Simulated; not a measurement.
# The cost of calculations on CSi2

CSi2 has 3 atoms, and is taken here as neutral and with spin multiplicity 1. A run at the CCSDT(Q)/cc-pVDZ level (50 basis functions) took 9.5 s, on 1 thread of an Arm Neoverse V1.

Neighbour distances: Si–Si 2.29 Å, Si–C 1.76 to 1.82 Å. Single points, run with an electronic-structure code.

| Method | Basis | Energy (hartree) | Correlation energy (hartree) | Wall time | Hardware | Notes |
| --- | --- | --- | --- | --- | --- | --- |
| PBE | cc-pVDZ (50 functions) | −616.60034 | – | 2.9 s | 1 thread, Arm Neoverse V1 | unrestricted |
| revPBE | cc-pVDZ (50 functions) | −616.81796 | – | 2.8 s | 1 thread, Arm Neoverse V1 | unrestricted |
| r²SCAN | cc-pVDZ (50 functions) | −616.85714 | – | 16 s | 1 thread, Arm Neoverse V1 | unrestricted |
| HF | cc-pVDZ (50 functions) | −615.58391 | – | 1.8 s | 1 thread, Arm Neoverse V1 | unrestricted |
| B3LYP | cc-pVDZ (50 functions) | −616.97080 | – | 2.9 s | 1 thread, Arm Neoverse V1 | unrestricted |
| PBE0 | cc-pVDZ (50 functions) | −616.64475 | – | 3.4 s | 1 thread, Arm Neoverse V1 | unrestricted |
| ωB97M-V | cc-pVDZ (50 functions) | −616.90085 | – | 10 s | 1 thread, Arm Neoverse V1 | unrestricted |
| B2PLYP | cc-pVDZ (50 functions) | −616.65106 | – | 6.5 s | 1 thread, Arm Neoverse V1 | 11 frozen orbitals; unrestricted |
| MP2 | cc-pVDZ (50 functions) | −615.87072 | −0.30074 | 0.81 s | 1 thread, Arm Neoverse V1 | 11 frozen orbitals; also forces |
| RPA@PBE | cc-pVDZ (50 functions) | −616.03782 | −0.49221 | 4.6 s | 1 thread, Arm Neoverse V1 | 11 frozen orbitals; unrestricted |
| SC-NEVPT2(8,8) | cc-pVDZ (50 functions) | −615.85612 | – | 6.5 s | 1 thread, Arm Neoverse V1 | frozen core |
| CCSD(T) | cc-pVDZ (50 functions) | −615.90765 | −0.32374 | 10 s | 1 thread, Arm Neoverse V1 | 11 frozen orbitals; unrestricted |
| CCSD(T) | cc-pVTZ (98 functions) | −615.99658 | −0.38068 | 15 s | 1 × NVIDIA H100 + 2 threads, AMD EPYC 7R13 (Zen 3) | 11 frozen orbitals; unrestricted |
| CCSDT | cc-pVDZ (50 functions) | −615.91149 | −0.34150 | 76 s | 1 thread, Arm Neoverse V1 | 11 frozen orbitals; also forces |
| CCSDT(Q) | cc-pVDZ (50 functions) | −615.91445 | −0.34446 | 9.5 s | 1 thread, Arm Neoverse V1 | 11 frozen orbitals |

At the same numerical settings on the same kind of machine, CCSDT(Q)/cc-pVDZ took about 1.5 times as long as SC-NEVPT2(8,8)/cc-pVDZ. No ratio to SC-NEVPT2(8,8)/cc-pVDZ is drawn for CCSD(T)/cc-pVDZ, CCSD(T)/cc-pVTZ or CCSDT/cc-pVDZ, since the runs differ in hardware or settings. ⟨S²⟩ of the unrestricted determinant reaches 0.81, against 0.00 for a pure spin state. The T1 diagnostic reaches 0.093, so coupled cluster is less dependable here than usual.

The CCSDT(Q)/cc-pVDZ run was launched with `dft run in.yaml --threads 1 --pin off --events-out ev --progress --plain --max-ram 2393MiB`.

Each time is the wall time of a single run on a host shared with other jobs, which makes it rough. Other jobs may have used the GPU too. The program was a development build of December 2026, and later builds may differ in speed. Unless noted, its times include a search for a lower state from other starts. Results belong to these settings; their convergence is not shown here.
